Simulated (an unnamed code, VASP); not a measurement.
# Si52As: results and run times by method

The system is a supercell of composition Si52As with a charge of −1 per cell. A run at the HSE06 level (53 atoms, 1×1×1 shifted k mesh) finished in VASP, with 1 MPI rank on an Intel Xeon.

Cell: 53 atoms, edges of 11.603 Å, angles of 60°, 20.84 Å³ per atom. Single points with forces, run with the unnamed code. Settings: a 2×2×2 shifted k mesh; no spin polarisation. Hardware for each run: 8 threads of an Intel Xeon Platinum 8375C (Ice Lake).
- PBE (plane waves to 420 eV with PAW (an earlier set); started from an earlier run; also populations and analysis of states): 14 s; gap 0.10 eV, largest force 0.028 eV/Å
- r²SCAN (plane waves to 500 eV with PAW (an earlier set)): 36 s; gap 0.10 eV, largest force 0.388 eV/Å

No cost ratio is given, since the runs differ in settings.

The cell is the same as above. Single point with forces, stress and fields on a grid, run with VASP 6.6.1. Settings: plane waves to 400 eV with PAW (As, Si); a 1×1×1 shifted k mesh; no spin polarisation; symmetry off; HSE06 (PRECFOCK = Fast) with 1 MPI rank on an Intel Xeon. Result: largest force 0.716 eV/Å.

The forces show that the atoms are well away from equilibrium. HSE06 includes a first step with PBE.

Each step of the HSE06 run was launched with `mpirun -np 1 vasp_std > vasp.out`.

Each time is the wall time of a single run on a shared host, where other jobs can slow it. The unnamed code was a development build of December 2026, and later builds may differ in speed. Gaps lie between the cell's highest filled and lowest empty level on the k mesh. The results hold for the settings shown, and need not be converged.
